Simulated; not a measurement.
# The cost of calculations on BGeH3

BGeH3 (SMILES [BH2][GeH]) has 5 atoms, and is taken here as neutral and with spin multiplicity 1. A geometry optimisation at the PBE0/def2-TZVP level (97 basis functions) finished in 33 s, on 1 thread of an Intel Xeon Platinum 8375C (Ice Lake).

Neighbour distances: B–Ge 2.06 Å, Ge–H 1.61 Å, B–H 1.17 Å. Single points, computed with an electronic-structure code. Each run used 1 thread of an Intel Xeon Platinum 8375C (Ice Lake).

| Method | Basis | Energy (hartree) | HOMO–LUMO gap (eV) | Wall time | Notes |
| --- | --- | --- | --- | --- | --- |
| r²SCAN-D4 | def2-SVP (61 functions) | −2103.25844 | 2.33 | 0.91 s | no search from other starts |
| HF | STO-3G (26 functions) | −2077.76793 | – | 0.16 s |  |

No cost ratio is given, since the runs differ in settings.

Neighbour distances at the start: B–Ge 2.06 Å, Ge–H 1.61 Å, B–H 1.17 Å. Geometry optimisation, run with an electronic-structure code. Settings: def2-TZVP (97 functions). PBE0 took 33 s on 1 thread of an Intel Xeon Platinum 8375C (Ice Lake). Result: energy −2103.29166 hartree, dipole 1.54 D.

The PBE0/def2-TZVP run was launched with `dft run in.yaml --threads 1 --pin off --events-out ev --progress --plain --max-ram 2176MiB`.

Each time is the wall time of a single run on a shared host, where other jobs can slow it. The times of the program are those of a development build of December 2026. Unless noted, its times include a search for a lower state from other starts. The results hold for the settings shown, and need not be converged.
